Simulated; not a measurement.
# The cost of calculations on C2H7Al2

C2H7Al2 (SMILES C[CH2][Al+][AlH2]) has 11 atoms, and is taken here with a charge of +1 and with spin multiplicity 1. A run at the r²SCAN-D4/def2-SVP level (99 basis functions) finished in 1.7 s, on 2 threads of an Arm Neoverse V2. Every run below took under ten seconds.

Neighbour distances include: Al–Al 2.62 Å, Al–C 1.97 Å, C–C 1.55 Å, Al–H 1.56 Å. Single points, run with an electronic-structure code. Each one ran with 2 threads of an Arm Neoverse V2.

| Method | Basis | Energy (hartree) | Wall time | Notes |
| --- | --- | --- | --- | --- |
| r²SCAN-D4 | def2-SVP (99 functions) | −564.66545 | 1.7 s | no search from other starts |
| HF | STO-3G (35 functions) | −556.78079 | 0.10 s |  |

No ratio is drawn from the two times, since the runs differ in settings.

The r²SCAN-D4/def2-SVP run was launched with `dft run input.yaml --threads 2 --pin off --max-ram 4350MiB --events-out events.jsonl --progress --plain --runs-dir runs`.

Each time is the wall time of a single run on a host shared with other jobs, which makes it rough. The program was a development build of December 2026, and later builds may differ in speed. Unless noted, its times include a search for a lower state from other starts. Results belong to these settings; their convergence is not shown here.
